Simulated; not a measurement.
What PBE and CCSD(T) cost for C2H7ClGeO2

C2H7ClGeO2 (SMILES C[O][GeH]([Cl])[O]C) has 13 atoms, and is taken here as neutral and with spin multiplicity 1. A run at the CCSD(T)/def2-TZVPP level (312 basis functions) needed 11 s, on one NVIDIA H100 GPU and 2 threads of an AMD EPYC 7R13 (Zen 3).

Neighbour distances include: Ge–Cl 2.16 Å, Ge–O 1.75 to 1.76 Å, C–O 1.41 to 1.42 Å, Ge–H 1.53 Å. Single points, computed with an electronic-structure code. Each one ran with one NVIDIA H100 GPU and 2 threads of an AMD EPYC 7R13 (Zen 3).

Method     Basis                       Energy (hartree)  Correlation energy (hartree)  HOMO–LUMO gap (eV)  Dipole (D)  Wall time  Notes
PBE-D4     def2-TZVPP (312 functions)  −2767.49040       –                             5.75                1.08        6.5 s      also forces
r²SCAN-D4  def2-TZVPP (312 functions)  −2768.09956       –                             6.45                1.12        6.5 s      also forces
B3LYP-D4   def2-TZVPP (312 functions)  −2768.34085       –                             7.82                1.12        7.0 s      also forces
PBE0-D4    def2-TZVPP (312 functions)  −2767.59369       –                             8.41                –           6.5 s
ωB97X-V    def2-TZVPP (312 functions)  −2767.92943       –                             13.12               –           5.5 s
B2PLYP     def2-TZVPP (312 functions)  −2767.58969       –                             –                   –           4.2 s      18 frozen orbitals
MP2        def2-QZVPP (597 functions)  −2766.26519       −1.60613                      –                   –           6.0 s      18 frozen orbitals
CCSD(T)    def2-TZVPP (312 functions)  −2765.94818       −1.35524                      –                   –           11 s       18 frozen orbitals

No ratio to PBE-D4/def2-TZVPP is drawn for the higher levels, because of different settings or a GPU on a shared host.

The CCSD(T)/def2-TZVPP run was launched with:
    dft run in.yaml --threads 2 --pin off --events-out ev --progress --plain --max-ram 22528MiB --backend cuda --devices 0, --max-vram 18GiB

Times are wall-clock times, each measured once on a shared host, where other jobs can slow it. Other jobs may have used the GPU too. The times of the program are those of a development build of December 2026. Unless noted, its times include a search for a lower state from other starts. The results hold for the settings shown, and need not be converged.
